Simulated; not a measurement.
# CH5ClGaNOSi at 11 levels of theory: results, times and hardware

CH5ClGaNOSi (SMILES [SiH3]OC=[N][GaH][Cl]) has 11 atoms, and is taken here as neutral and with spin multiplicity 1. A run at the CCSD(T)/def2-TZVPP level (295 basis functions) finished in 9.0 s, on one NVIDIA H100 GPU and 2 threads of an AMD EPYC 7R13 (Zen 3).

Neighbour distances include: Ga–Cl 2.15 Å, Ga–N 1.84 Å, Si–O 1.66 Å, C–O 1.37 Å. Single points, computed with an electronic-structure code. Each one ran with one NVIDIA H100 GPU and 2 threads of an AMD EPYC 7R13 (Zen 3).

| Method | Basis | Energy (hartree) | Correlation energy (hartree) | HOMO–LUMO gap (eV) | Dipole (D) | Wall time | Notes |
| --- | --- | --- | --- | --- | --- | --- | --- |
| LDA | def2-TZVPP (295 functions) | −2838.79076 | – | 4.41 | – | 2.7 s |  |
| revPBE-D4 | def2-TZVPP (295 functions) | −2845.50450 | – | 4.57 | – | 2.9 s |  |
| B97M-V | def2-TZVPP (295 functions) | −2845.22570 | – | 5.03 | – | 2.8 s |  |
| r²SCAN-D4 | def2-TZVPP (295 functions) | −2845.66587 | – | 5.02 | 3.05 | 3.3 s | also forces |
| CAM-B3LYP-D4 | def2-TZVPP (295 functions) | −2845.89796 | – | 9.00 | – | 5.5 s |  |
| HSE06-D4 | def2-TZVPP (295 functions) | −2845.08251 | – | 5.87 | – | 4.8 s |  |
| PBE0-D4 | def2-TZVPP (295 functions) | −2845.10613 | – | 6.63 | – | 2.5 s |  |
| B2PLYP | def2-TZVPP (295 functions) | −2845.07888 | – | – | – | 4.7 s | 22 frozen orbitals |
| MP2 | def2-QZVPP (550 functions) | −2843.47933 | −1.44626 | – | – | 6.5 s | 22 frozen orbitals |
| RPA@PBE | def2-TZVPP (295 functions) | −2843.67799 | −1.81784 | – | – | 3.1 s | 22 frozen orbitals |
| CCSD(T) | def2-TZVPP (295 functions) | −2843.17874 | −1.21582 | – | – | 9.0 s | 22 frozen orbitals |

No ratio to LDA/def2-TZVPP is drawn for the higher levels, because of different settings or a GPU on a shared host.

The CCSD(T)/def2-TZVPP run was launched with `dft run in.yaml --threads 2 --pin off --events-out ev --progress --plain --max-ram 22528MiB --backend cuda --devices 0, --max-vram 18GiB`.

Each time is the wall time of a single run on a shared host, where other jobs can slow it. Other jobs may have used the GPU too. The program was a development build of December 2026, and later builds may differ in speed. Unless noted, its times include a search for a lower state from other starts. Results belong to these settings; their convergence is not shown here.
